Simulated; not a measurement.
# C2H6AlLi at 2 levels of theory: results, times and hardware

C2H6AlLi has 10 atoms, and is taken here as neutral and with spin multiplicity 1. A run at the CCSD(T)/def2-TZVP level (149 basis functions) finished in 17 s, on 2 threads of an Arm Neoverse V2. Every run below took under a minute.

Neighbour distances include: Al–C 2.00 Å, Li–Al 2.46 Å, C–C 1.53 Å, Al–H 1.82 Å. Single points, run with an electronic-structure code. Each run used 2 threads of an Arm Neoverse V2.
- PBE0 (def2-TZVPD, 188 functions; also forces): 4.5 s; energy −329.53229 hartree, HOMO–LUMO gap 3.08 eV, dipole 4.84 D
- CCSD(T) (def2-TZVP, 149 functions; 7 frozen orbitals): 17 s; energy −329.11584 hartree, correlation energy −0.53004 hartree

No cost ratio is given, since the runs differ in settings.

The CCSD(T)/def2-TZVP run was launched with `dft run input.yaml --threads 2 --pin off --max-ram 4350MiB --events-out events.jsonl --progress --plain --runs-dir runs`.

Times are wall-clock times, each measured once on a host shared with other jobs, which makes it rough. The times of the program are those of a development build of December 2026. Unless noted, its times include a search for a lower state from other starts. Results belong to these settings; their convergence is not shown here.
